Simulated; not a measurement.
# C2H8AlB at 11 levels of theory: results, times and hardware

C2H8AlB (SMILES [BH2][Al]([CH3])[CH3]) has 12 atoms, and is taken here as neutral and with spin multiplicity 1. A run at the CCSD(T)/def2-TZVPP level (247 basis functions) finished in 7.2 min, on 2 threads of an Arm Neoverse V2. Every run below took under ten minutes.

Neighbour distances: Al–C 1.96 Å, Al–B 2.12 Å, C–H 1.09 to 1.10 Å, B–H 1.20 Å. Single points, run with an electronic-structure code. Each run used 2 threads of an Arm Neoverse V2.

| Method | Basis | Energy (hartree) | Correlation energy (hartree) | HOMO–LUMO gap (eV) | Dipole (D) | Wall time | Notes |
| --- | --- | --- | --- | --- | --- | --- | --- |
| LDA | def2-TZVPP (247 functions) | −346.16541 | – | 2.55 | – | 1.6 s |  |
| revPBE-D4 | def2-TZVPP (247 functions) | −348.24431 | – | 2.82 | – | 2.5 s |  |
| B97M-V | def2-TZVPP (247 functions) | −348.26573 | – | 3.20 | – | 10 s |  |
| r²SCAN-D4 | def2-TZVPP (247 functions) | −348.21131 | – | 3.33 | 0.52 | 6.0 s | also forces |
| HSE06-D4 | def2-TZVPP (247 functions) | −348.04508 | – | 4.13 | – | 3.6 s |  |
| LC-ωPBE | def2-TZVPP (247 functions) | −348.15767 | – | 9.93 | – | 3.6 s |  |
| PBE0-D4 | def2-TZVPP (247 functions) | −348.05918 | – | 4.92 | – | 3.3 s |  |
| B2PLYP | def2-TZVPP (247 functions) | −348.08375 | – | – | – | 6.5 s | 8 frozen orbitals |
| MP2 | def2-QZVPP (481 functions) | −347.59086 | −0.57148 | – | – | 30 s | 8 frozen orbitals |
| RPA@PBE | def2-TZVPP (247 functions) | −347.94704 | −0.97963 | – | – | 8.0 s | 8 frozen orbitals |
| CCSD(T) | def2-TZVPP (247 functions) | −347.62127 | −0.61414 | – | – | 7.2 min | 8 frozen orbitals |

On like hardware and at like settings, B2PLYP/def2-TZVPP took about 4.2 times as long as LDA/def2-TZVPP, RPA@PBE/def2-TZVPP about 5.2 times and CCSD(T)/def2-TZVPP about 280 times. No ratio to LDA/def2-TZVPP is drawn for r²SCAN-D4/def2-TZVPP or MP2/def2-QZVPP, since the runs differ in settings.

The CCSD(T)/def2-TZVPP run was launched with `dft run in.yaml --threads 2 --pin off --events-out ev --progress --plain --max-ram 4352MiB`.

Each time is the wall time of a single run on a shared host, where other jobs can slow it. The times of the program are those of a development build of December 2026. Unless noted, its times include a search for a lower state from other starts. The results hold for the settings shown, and need not be converged.
